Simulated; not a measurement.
# How long does CCSD(T) take for TiAlH2O3I3?

TiAlH2O3I3 has 10 atoms, and is taken here as neutral and with spin multiplicity 1. A run at the CCSD(T)/def2-TZVPP level finished in 39 s, on one NVIDIA H100 GPU and 2 threads of an AMD EPYC 7R13 (Zen 3). Every run below took under a minute.

Neighbour distances include: Ti–I 2.55 to 2.63 Å, Al–I 2.94 Å, Ti–Al 3.01 Å, Ti–O 1.69 Å. Single points, run with an electronic-structure code. Settings: def2-TZVPP; core potential.

| Method | Energy (hartree) | Dipole (D) | Wall time | Hardware | Notes |
| --- | --- | --- | --- | --- | --- |
| LDA | −2206.55478 | 1.32 | 5.1 s | 8 threads, Intel Xeon Platinum 8259CL (Cascade Lake) | also forces |
| PBE-D4 | −2211.85351 | 1.24 | 6.6 s | 8 threads, Intel Xeon Platinum 8259CL (Cascade Lake) | also forces |
| B97M-V | −2212.06495 | 1.41 | 18 s | 8 threads, Intel Xeon Platinum 8259CL (Cascade Lake) | also forces |
| r²SCAN-D4 | −2212.66111 | 1.32 | 9.8 s | 8 threads, Intel Xeon Platinum 8259CL (Cascade Lake) | also forces |
| B3LYP-D4 | −2212.79483 | 1.44 | 14 s | 8 threads, Intel Xeon Platinum 8259CL (Cascade Lake) | also forces |
| PBE0-D4 | −2211.94393 | 1.42 | 14 s | 8 threads, Intel Xeon Platinum 8259CL (Cascade Lake) | also forces |
| ωB97M-V | −2212.25689 | 1.26 | 28 s | 8 threads, Intel Xeon Platinum 8259CL (Cascade Lake) | also forces |
| B2PLYP | −2211.54817 | – | 20 s | 8 threads, Intel Xeon Platinum 8259CL (Cascade Lake) |  |
| MP2 | −2209.33341 | – | 17 s | 8 threads, Intel Xeon Platinum 8259CL (Cascade Lake) |  |
| CCSD(T) | −2209.31040 | – | 39 s | 1 × NVIDIA H100 + 2 threads, AMD EPYC 7R13 (Zen 3) |  |

At the same numerical settings on the same kind of machine, r²SCAN-D4 took about 1.5 times as long as PBE-D4, and ωB97M-V about 4.3 times. No ratio to PBE-D4 is drawn for B2PLYP, MP2 or CCSD(T), since the runs differ in hardware or settings.

The MP2 run was launched with `dft run input.yaml --threads 8 --pin off --max-ram 18432MiB --backend cpu --events-out ev --progress --plain --runs-dir out`.

Each time is the wall time of a single run on a host shared with other jobs, which makes it rough. Other jobs may have used the GPU too. The times of the program are those of a development build of December 2026. Unless noted, its times include a search for a lower state from other starts. Results belong to these settings; their convergence is not shown here.
